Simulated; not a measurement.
# What PBE and CCSD(T) cost for Be5

Be5 has 5 atoms, and is taken here with a charge of +1 and with spin multiplicity 2. A run at the CCSD(T)/def2-TZVPP level (95 basis functions) took 10 s, on 4 threads of an Arm Neoverse V1, building on an earlier run. Every run below took under a minute.

Neighbour distances: Be–Be 2.05 to 2.12 Å. Single points, run with an electronic-structure code. Settings: unrestricted; no search from other starts; started from an earlier run. Each one ran with 4 threads of an Arm Neoverse V1.
- PBE (def2-TZVP, 95 functions; also forces): 1.1 s; energy −73.14967 hartree
- r²SCAN (def2-TZVP, 95 functions): 2.3 s; energy −73.25483 hartree
- HF (def2-TZVP, 95 functions): 0.50 s; energy −72.76535 hartree
- LC-ωPBE (def2-TZVP, 95 functions): 3.2 s; energy −73.17408 hartree
- PBE0 (def2-TZVP, 95 functions): 1.4 s; energy −73.17244 hartree
- CCSD(T) (def2-TZVPP, 95 functions; no frozen orbitals): 10 s; energy −73.13896 hartree, correlation energy −0.37360 hartree

No ratio to PBE/def2-TZVP is drawn for the higher levels, since the runs differ in settings. ⟨S²⟩ of the unrestricted determinant reaches 1.60, against 0.75 for a pure spin state. The T1 diagnostic reaches 0.069, so coupled cluster is less dependable here than usual.

The CCSD(T)/def2-TZVPP run was launched with `dft run in.yaml --threads 4 --pin off --events-out ev --progress --plain --max-ram 3916MiB`.

Each time is the wall time of a single run on a host shared with other jobs, which makes it rough. The times of the program are those of a development build of December 2026. The results hold for the settings shown, and need not be converged.
